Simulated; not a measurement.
# Sc3 at 9 levels of theory: results, times and hardware

Sc3 has 3 atoms, and is taken here as neutral and with spin multiplicity 4, which need not be its ground state. A run at the CCSD(T)/def2-TZVP level (135 basis functions) finished in 35 s, on 4 threads of an Arm Neoverse V2, building on an earlier run. Every run below took under five minutes.

Neighbour distances: Sc–Sc 2.84 to 2.97 Å. Single points, run with an electronic-structure code. Settings: def2-TZVP (135 functions); unrestricted; no search from other starts; started from an earlier run. Each run used 4 threads of an Arm Neoverse V2.

| Method | Energy (hartree) | Correlation energy (hartree) | Wall time | Notes |
| --- | --- | --- | --- | --- |
| BLYP-D4 | −2281.99006 | – | 15 s |  |
| PBE-D4 | −2281.27682 | – | 18 s |  |
| r²SCAN-D4 | −2281.81092 | – | 35 s |  |
| HF | −2279.14442 | – | 6.5 s |  |
| B3LYP-D4 | −2281.95613 | – | 8.5 s |  |
| BHLYP-D4 | −2281.84961 | – | 65 s |  |
| PBE0-D4 | −2281.33709 | – | 7.5 s |  |
| RPA@PBE | −2280.33547 | −1.42377 | 15 s | 15 frozen orbitals |
| CCSD(T) | −2279.97933 | −0.83491 | 35 s | 15 frozen orbitals |

No ratio to PBE-D4 is drawn for the higher levels, because of different settings or a start from an earlier run. ⟨S²⟩ of the unrestricted determinant reaches 5.77, against 3.75 for a pure spin state. The T1 diagnostic reaches 0.093, so coupled cluster is less dependable here than usual.

The CCSD(T) run was launched with `dft run in.yaml --threads 4 --pin off --events-out ev --progress --plain --max-ram 3916MiB`.

Times are wall-clock times, each measured once on a shared host, where other jobs can slow it. The program was a development build of December 2026, and later builds may differ in speed. Results belong to these settings; their convergence is not shown here.
